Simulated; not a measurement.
# C3H9GaO: results and run times by method

C3H9GaO (SMILES C=C(C)[OH+][GaH3-]) has 14 atoms, and is taken here as neutral and with spin multiplicity 1. A run at the r²SCAN-D4/def2-SVP level (133 basis functions) needed 1.4 s, on 2 threads of an Intel Xeon 6975P-C (Granite Rapids). Every run below took under ten seconds.

Neighbour distances include: Ga–O 2.09 Å, C–O 1.39 Å, C–C 1.32 to 1.49 Å, Ga–H 1.55 Å. Single points, computed with an electronic-structure code. Each run used 2 threads of an Intel Xeon 6975P-C (Granite Rapids).

| Method | Basis | Energy (hartree) | Wall time | Notes |
| --- | --- | --- | --- | --- |
| r²SCAN-D4 | def2-SVP (133 functions) | −2119.26018 | 1.4 s | no search from other starts |
| HF | STO-3G (47 functions) | −2092.13809 | 0.22 s |  |

No ratio is drawn from the two times, since the runs differ in settings.

The r²SCAN-D4/def2-SVP run was launched with `dft run input.yaml --threads 2 --pin off --max-ram 4350MiB --events-out events.jsonl --progress --plain --runs-dir runs`.

Times are wall-clock times, each measured once on a shared host, where other jobs can slow it. The program was a development build of December 2026, and later builds may differ in speed. Unless noted, its times include a search for a lower state from other starts. The results hold for the settings shown, and need not be converged.
